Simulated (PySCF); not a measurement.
# C4H11AsSi at 2 levels of theory: results, times and hardware

C4H11AsSi (SMILES C=CC[SiH2]C[AsH2]) has 17 atoms, and is taken here as neutral and with spin multiplicity 1. A run at the B3LYP/def2-SVP level (161 basis functions) took 9.5 s in PySCF, on 1 thread of an AMD EPYC 7B13 (Zen 3). Every run below took under a minute.

Neighbour distances include: C–As 1.99 Å, Si–C 1.90 to 1.92 Å, C–C 1.32 to 1.49 Å, As–H 1.50 to 1.51 Å. Single points, computed with PySCF 2.14.0 (with in-house routines). Settings: density fitting. Each run used 1 thread of an AMD EPYC 7B13 (Zen 3).
- TPSS (cc-pVDZ, 156 functions; continuum solvent, chloroform): 15 s; energy −2684.36916 hartree, HOMO–LUMO gap 5.12 eV, dipole 1.19 D
- B3LYP (def2-SVP, 161 functions; continuum solvent, cyclohexane): 9.5 s; energy −2683.96429 hartree, HOMO–LUMO gap 6.50 eV, dipole 0.98 D

No cost ratio is given, since the runs differ in settings.

Each time is the wall time of a single run on a host shared with other jobs, which makes it rough. Results belong to these settings; their convergence is not shown here.
